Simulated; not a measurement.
# LiTi35O72 at 3 levels of theory: results, times and hardware

The system is a supercell of composition LiTi35O72 with a charge of −3 per cell. A run at the HSE06 level (108 atoms, 1×1×1 k mesh) finished in 25 s, on one NVIDIA H100 GPU and 4 threads of an AMD EPYC 7R13 (Zen 3), building on an earlier run. Every run below took under a minute.

Cell: 108 atoms, edges of 11.396, 11.396 and 11.091 Å, angles of 110°, 110° and 90°, 11.67 Å³ per atom. Single points with forces, run with an electronic-structure code. Settings: a 1×1×1 k mesh; no spin polarisation. Hardware for each run: one NVIDIA H100 GPU and 4 threads of an AMD EPYC 7R13 (Zen 3).

| Method | Basis | Gap (eV) | Largest force (eV/Å) | Wall time | Notes |
| --- | --- | --- | --- | --- | --- |
| PBE | PAW (an earlier set), 420 eV | 2.24 | 0.022 | 7.4 s | started from an earlier run |
| r²SCAN | PAW (an earlier set), 500 eV | 2.60 | 0.252 | 7.2 s |  |
| HSE06 | PAW (an earlier set), 420 eV | 3.71 | 0.674 | 25 s | started from an earlier run; also populations and analysis of states |

No ratio to PBE is drawn for r²SCAN or HSE06, since the runs differ in settings. The gap is 1.47 eV wider with HSE06 than with PBE.

Each time is the wall time of a single run on a host shared with other jobs, which makes it rough. Other jobs may have used the GPU too. The times of the program are those of a development build of December 2026. Gaps lie between the cell's highest filled and lowest empty level on the k mesh. Results belong to these settings; their convergence is not shown here.
